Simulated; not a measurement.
# How long does r²SCAN take for Ti3O?

The system is a crystal of composition Ti3O. A relaxation of the atoms at the r²SCAN level (16 atoms, 12×12×4 k mesh) needed 7.1 min, on 4 threads of an Intel Xeon at 2.5 GHz (Skylake/Cascade Lake). Every run below took under ten minutes.

Starting cell: 16 atoms, space group P-31c, edges of 5.150, 5.150 and 9.560 Å, angles of 90°, 90° and 120°, 13.72 Å³ per atom. Relaxations of the atoms, computed with an electronic-structure code. Settings: no spin polarisation.

| Method | Basis | k mesh | Gap (eV) | Wall time | Hardware | Notes |
| --- | --- | --- | --- | --- | --- | --- |
| PBE | PAW, 420 eV | 8×8×4 | none | 1.8 min | 1 thread, Intel Xeon Platinum 8375C (Ice Lake) | also populations and field gradients |
| PBEsol | PAW, 420 eV | 12×12×4 | none | 1.9 min | 4 threads, virtual AMD Turin (Zen 5) |  |
| r²SCAN | PAW, 500 eV | 12×12×4 | none | 7.1 min | 4 threads, Intel Xeon at 2.5 GHz (Skylake/Cascade Lake) |  |

No ratio to PBE is drawn for r²SCAN, since the runs differ in hardware and settings.

The r²SCAN run was launched with `dft run input.yaml --threads 4 --pin off --max-ram 10240MiB --backend cpu --events-out ev --progress --plain --runs-dir out`.

Each time is the wall time of a single run on a host shared with other jobs, which makes it rough. The times of the program are those of a development build of December 2026. The results hold for the settings shown, and need not be converged.
